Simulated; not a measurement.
# The cost of calculations on CaRu2O5

The system is a crystal of composition CaRu2O5. A run at the r²SCAN level (8 atoms, 6×6×6 k mesh) finished in 21 s, on 1 thread of an Intel Xeon Platinum 8488C (Sapphire Rapids). Every run below took under five minutes.

Cell: 8 atoms, space group P-3m1, edges of 5.287, 5.287 and 6.670 Å, angles of 90°, 90° and 120°, 20.19 Å³ per atom. Single points with forces and stress, run with an electronic-structure code. Settings: a 6×6×6 k mesh; no spin polarisation. Each run used 1 thread of an Intel Xeon Platinum 8488C (Sapphire Rapids).

| Method | Basis | Gap (eV) | Pressure (GPa) | Largest force (eV/Å) | Wall time | Notes |
| --- | --- | --- | --- | --- | --- | --- |
| PBE | PAW, 420 eV | none | 0.0 | 0.004 | 2.2 min | also bands on a path, DOS, Bader charges, populations and fields on a grid |
| r²SCAN | PAW, 500 eV | none | −2.6 | 0.755 | 21 s |  |

No ratio is drawn from the two times, since the runs differ in settings.

The r²SCAN run was launched with `dft run input.yaml --threads 1 --pin off --max-ram 2560MiB --backend cpu --events-out ev --progress --plain --runs-dir out`.

Times are wall-clock times, each measured once on a host shared with other jobs, which makes it rough. The times of the program are those of a development build of December 2026. Results belong to these settings; their convergence is not shown here.
